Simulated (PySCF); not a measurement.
# How long does PBE0 take for C6H9N3?

C6H9N3 (SMILES C=Cc1nn(C)nc1C) has 18 atoms, and is taken here as neutral and with spin multiplicity 1. An NMR calculation at the PBE0/pcSseg-1 level (198 basis functions) took 61 s in PySCF, on 1 thread of an Arm Neoverse N1. Every run below took under five minutes.

Neighbour distances: N–N 1.31 to 1.32 Å, C–N 1.33 to 1.44 Å, C–C 1.34 to 1.49 Å, C–H 1.09 to 1.10 Å. NMR calculations, computed with PySCF 2.14.0 (with in-house routines). Settings: pcSseg-1 (198 functions); density fitting. Each one ran with 1 thread of an Arm Neoverse N1.
- PBE: 74 s; mean C shielding 81.7 ppm, mean H shielding 27.12 ppm, HOMO–LUMO gap 3.87 eV
- PBE0 (continuum solvent, tetrahydrofuran): 61 s; mean C shielding 84.3 ppm, mean H shielding 26.99 ppm, HOMO–LUMO gap 5.74 eV

No ratio is drawn from the two times, since the runs differ in settings.

Each time is the wall time of a single run on a host shared with other jobs, which makes it rough. The results hold for the settings shown, and need not be converged.
